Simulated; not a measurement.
# What PBE and CCSD(T) cost for CH4GeOS

CH4GeOS (SMILES O[CH]1[S][GeH2]1) has 8 atoms, and is taken here as neutral and with spin multiplicity 1. A run at the CCSD(T)/def2-TZVPP level (208 basis functions) needed 87 s, on 4 threads of an Arm Neoverse V1. Every run below took under five minutes.

Neighbour distances include: Ge–S 2.20 Å, Ge–C 1.96 Å, C–S 1.82 Å, C–O 1.39 Å. Single points, computed with an electronic-structure code. Hardware for each run: 4 threads of an Arm Neoverse V1.

| Method | Basis | Energy (hartree) | Correlation energy (hartree) | HOMO–LUMO gap (eV) | Dipole (D) | Wall time | Notes |
| --- | --- | --- | --- | --- | --- | --- | --- |
| PBE-D4 | def2-TZVPP (208 functions) | −2590.35697 | – | 4.27 | 2.98 | 2.1 s | also forces |
| r²SCAN-D4 | def2-TZVPP (208 functions) | −2590.87060 | – | 4.71 | 3.11 | 4.6 s | also forces |
| B3LYP-D4 | def2-TZVPP (208 functions) | −2591.03710 | – | 5.80 | 3.15 | 3.6 s | also forces |
| PBE0-D4 | def2-TZVPP (208 functions) | −2590.44317 | – | 6.24 | – | 2.6 s |  |
| ωB97X-V | def2-TZVPP (208 functions) | −2590.67402 | – | 10.47 | – | 6.5 s |  |
| B2PLYP | def2-TZVPP (208 functions) | −2590.38129 | – | – | – | 4.5 s | 16 frozen orbitals |
| MP2 | def2-QZVPP (393 functions) | −2589.18481 | −1.14863 | – | – | 17 s | 16 frozen orbitals |
| CCSD(T) | def2-TZVPP (208 functions) | −2588.87848 | −0.90085 | – | – | 87 s | 16 frozen orbitals |

At the same numerical settings on the same kind of machine, r²SCAN-D4/def2-TZVPP took about 2.2 times as long as PBE-D4/def2-TZVPP, and B3LYP-D4/def2-TZVPP about 1.7 times. No ratio to PBE-D4/def2-TZVPP is drawn for the other higher levels, since the runs differ in settings.

The CCSD(T)/def2-TZVPP run was launched with `dft run in.yaml --threads 4 --pin off --events-out ev --progress --plain --max-ram 10444MiB`.

Each time is the wall time of a single run on a host shared with other jobs, which makes it rough. The times of the program are those of a development build of December 2026. Unless noted, its times include a search for a lower state from other starts. The results hold for the settings shown, and need not be converged.
